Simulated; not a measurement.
# How long does CCSD(T) take for CHBClGa?

CHBClGa has 5 atoms, and is taken here as neutral and with spin multiplicity 1. A run at the CCSD(T)/def2-TZVPP level (166 basis functions) took 38 s, on 2 threads of an Arm Neoverse V1. Every run below took under a minute.

Neighbour distances: Ga–C 1.81 Å, C–Cl 1.77 Å, B–Cl 1.76 Å, Ga–H 1.55 Å. Single points, run with an electronic-structure code. Settings: def2-TZVPP (166 functions). Each run used 2 threads of an Arm Neoverse V1.

| Method | Energy (hartree) | Correlation energy (hartree) | HOMO–LUMO gap (eV) | Wall time | Notes |
| --- | --- | --- | --- | --- | --- |
| PBE-D4 | −2447.78934 | – | – | 7.5 s |  |
| r²SCAN-D4 | −2448.25991 | – | – | 6.5 s |  |
| B3LYP-D4 | −2448.41209 | – | – | 4.3 s |  |
| PBE0-D4 | −2447.84651 | – | 2.88 | 4.2 s |  |
| ωB97M-V | −2448.17449 | – | – | 13 s |  |
| CCSD(T) | −2446.30323 | −0.73562 | – | 38 s | 16 frozen orbitals |

With matching settings and hardware, r²SCAN-D4 took about 0.87 times as long as PBE-D4, ωB97M-V about 1.7 times and CCSD(T) about 5.0 times. A ratio under one can come from fewer iterations or a quieter host.

The CCSD(T) run was launched with `dft run in.yaml --threads 2 --pin off --events-out ev --progress --plain --max-ram 4352MiB`.

Times are wall-clock times, each measured once on a host shared with other jobs, which makes it rough. The times of the program are those of a development build of December 2026. Unless noted, its times include a search for a lower state from other starts. The results hold for the settings shown, and need not be converged.
